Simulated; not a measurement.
# What PBE and PBE0 cost for Ga2Sb

Ga2Sb has 3 atoms, and is taken here as neutral and with spin multiplicity 2. A run at the PBE0-D4/def2-TZVP level (146 basis functions) needed 4.7 s, on 4 threads of an Arm Neoverse V2, building on an earlier run.

Neighbour distances: Ga–Sb 2.97 Å. Single points, computed with an electronic-structure code. Settings: def2-TZVP (146 functions); unrestricted; no search from other starts; core potential; started from an earlier run. Each run used 4 threads of an Arm Neoverse V2.
- PBE-D4: 1.9 s; energy −4089.39270 hartree
- r²SCAN-D4: 6.5 s; energy −4090.02910 hartree
- PBE0-D4: 4.7 s; energy −4089.46826 hartree

No ratio to PBE-D4 is drawn for r²SCAN-D4 or PBE0-D4, because of a start from an earlier run.

The PBE0-D4 run was launched with `dft run in.yaml --threads 4 --pin off --events-out ev --progress --plain --max-ram 3916MiB`.

Each time is the wall time of a single run on a shared host, where other jobs can slow it. The program was a development build of December 2026, and later builds may differ in speed. Results belong to these settings; their convergence is not shown here.
